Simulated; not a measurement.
# How long does CCSD(T) take for C3H8Ge?

C3H8Ge (SMILES [CH3][GeH]1[CH2][CH2]1) has 12 atoms, and is taken here as neutral and with spin multiplicity 1. A run at the CCSD(T)/def2-TZVPP level (253 basis functions) finished in 2.3 min, on 4 threads of an Arm Neoverse V2. Every run below took under five minutes.

Neighbour distances: Ge–C 1.94 Å, C–C 1.53 Å, Ge–H 1.53 Å, C–H 1.08 to 1.09 Å. Single points, computed with an electronic-structure code. Hardware for each run: 4 threads of an Arm Neoverse V2.

| Method | Basis | Energy (hartree) | Correlation energy (hartree) | HOMO–LUMO gap (eV) | Dipole (D) | Wall time | Notes |
| --- | --- | --- | --- | --- | --- | --- | --- |
| PBE-D4 | def2-TZVPP (253 functions) | −2195.65908 | – | 5.31 | 0.75 | 2.1 s | also forces |
| r²SCAN-D4 | def2-TZVPP (253 functions) | −2196.05634 | – | 5.81 | 0.75 | 4.0 s | also forces |
| B3LYP-D4 | def2-TZVPP (253 functions) | −2196.20510 | – | 6.70 | 0.79 | 3.7 s | also forces |
| PBE0-D4 | def2-TZVPP (253 functions) | −2195.73543 | – | 7.21 | – | 2.5 s |  |
| ωB97X-V | def2-TZVPP (253 functions) | −2195.91531 | – | 11.39 | – | 6.5 s |  |
| B2PLYP | def2-TZVPP (253 functions) | −2195.65192 | – | – | – | 4.2 s | 12 frozen orbitals |
| MP2 | def2-QZVPP (500 functions) | −2194.75240 | −1.08448 | – | – | 20 s | 12 frozen orbitals |
| CCSD(T) | def2-TZVPP (253 functions) | −2194.47793 | −0.85727 | – | – | 2.3 min | 12 frozen orbitals |

With matching settings and hardware, r²SCAN-D4/def2-TZVPP took about 1.9 times as long as PBE-D4/def2-TZVPP, and B3LYP-D4/def2-TZVPP about 1.8 times. No ratio to PBE-D4/def2-TZVPP is drawn for the other higher levels, since the runs differ in settings.

The CCSD(T)/def2-TZVPP run was launched with `dft run in.yaml --threads 4 --pin off --events-out ev --progress --plain --max-ram 10444MiB`.

Each time is the wall time of a single run on a host shared with other jobs, which makes it rough. The program was a development build of December 2026, and later builds may differ in speed. Unless noted, its times include a search for a lower state from other starts. The results hold for the settings shown, and need not be converged.
